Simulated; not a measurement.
# Timings for CuNH3Br: PBE, PBE0 and more

CuNH3Br has 6 atoms, and is taken here as neutral and with spin multiplicity 3, which need not be its ground state. A run at the PBE0-D4/def2-TZVP level (142 basis functions) needed 15 s, on 4 threads of an Arm Neoverse V1. Every run below took under a minute.

Neighbour distances: Cu–Br 2.21 Å, Cu–N 1.95 Å, N–H 1.02 Å. Single points, computed with an electronic-structure code. Settings: def2-TZVP (142 functions); unrestricted; no search from other starts. Each run used 4 threads of an Arm Neoverse V1.

| Method | Energy (hartree) | Wall time | Notes |
| --- | --- | --- | --- |
| PBE-D4 | −4270.51520 | 16 s | started from an earlier run |
| r²SCAN-D4 | −4271.14865 | 30 s | started from an earlier run |
| PBE0-D4 | −4270.59770 | 15 s |  |

No ratio to PBE-D4 is drawn for r²SCAN-D4 or PBE0-D4, because of different settings or a start from an earlier run.

The PBE0-D4 run was launched with `dft run in.yaml --threads 4 --pin off --events-out ev --progress --plain --max-ram 3916MiB`.

Times are wall-clock times, each measured once on a shared host, where other jobs can slow it. The times of the program are those of a development build of December 2026. The results hold for the settings shown, and need not be converged.
